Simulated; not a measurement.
# What r²SCAN and CCSD(T) cost for B2SiH4

B2SiH4 (SMILES B[Si]B) has 7 atoms, and is taken here as neutral and with spin multiplicity 1. A run at the CCSD(T)/def2-TZVPP level (160 basis functions) needed 13 s, on 2 threads of an Arm Neoverse V1. Every run below took under a minute.

Neighbour distances: B–Si 1.92 Å, B–H 1.20 Å. Single points, run with an electronic-structure code. Each run used 2 threads of an Arm Neoverse V1.

| Method | Basis | Energy (hartree) | Correlation energy (hartree) | HOMO–LUMO gap (eV) | Dipole (D) | Wall time | Notes |
| --- | --- | --- | --- | --- | --- | --- | --- |
| PBE0 | def2-TZVPD (153 functions) | −341.30611 | – | 4.62 | 0.60 | 2.6 s | also forces |
| CCSD(T) | def2-TZVPP (160 functions) | −340.91221 | −0.37359 | – | – | 13 s | 7 frozen orbitals |

No cost ratio is given, since the runs differ in settings.

Another geometry was used too. Neighbour distances: B–Si 1.87 Å, B–H 1.18 Å. Single point, computed with an electronic-structure code. Settings: def2-SVP (66 functions); no search from other starts. r²SCAN-D4 took 0.88 s on 2 threads of an Arm Neoverse V1. Result: energy −341.27540 hartree.

The CCSD(T)/def2-TZVPP run was launched with `dft run input.yaml --threads 2 --pin off --max-ram 4350MiB --events-out events.jsonl --progress --plain --runs-dir runs`.

Each time is the wall time of a single run on a host shared with other jobs, which makes it rough. The times of the program are those of a development build of December 2026. Unless noted, its times include a search for a lower state from other starts. The results hold for the settings shown, and need not be converged.
